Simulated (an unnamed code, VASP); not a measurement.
# What r²SCAN cost for TiGe2N4

The system is a crystal of composition TiGe2N4. A relaxation of cell and atoms at the r²SCAN+rVV10 level (7 atoms, 8×8×6 k mesh) needed 3.4 min in the unnamed code, on 4 threads of an Arm Neoverse V2.

Starting cell: 7 atoms, space group C2/m, edges of 5.417, 5.417 and 4.991 Å, angles of 113.5°, 113.5° and 32.4°, 10.19 Å³ per atom. Relaxation of cell and atoms, computed with the unnamed code. Further output: fields on a grid. Settings: plane waves to 500 eV with PAW; an 8×8×6 k mesh; no spin polarisation. r²SCAN+rVV10 took 3.4 min on 4 threads of an Arm Neoverse V2. Result: relaxed volume 11.79 Å³/atom, gap 1.68 eV.

The cell is the same as at the start above. Single point with forces and stress, computed with VASP 6.6.1. Settings: plane waves to 600 eV with PAW (Ge_d, N, Ti_sv); an 8×8×4 k mesh; no spin polarisation; PBEsol, with 1 MPI rank on a virtual AMD Turin. Result: gap 0.32 eV, pressure −0.1 GPa, largest force 0.046 eV/Å.

A busy host probably lengthened the run of PBEsol.

The r²SCAN+rVV10 run was launched with `dft run input.yaml --threads 4 --pin off --max-ram 4608MiB --backend cpu --events-out ev --progress --plain --runs-dir out`.

Times are wall-clock times, each measured once on a host shared with other jobs, which makes it rough. The times of the unnamed code are those of a development build of December 2026. Gaps are read on the k mesh, which can miss the band edges. The results hold for the settings shown, and need not be converged.
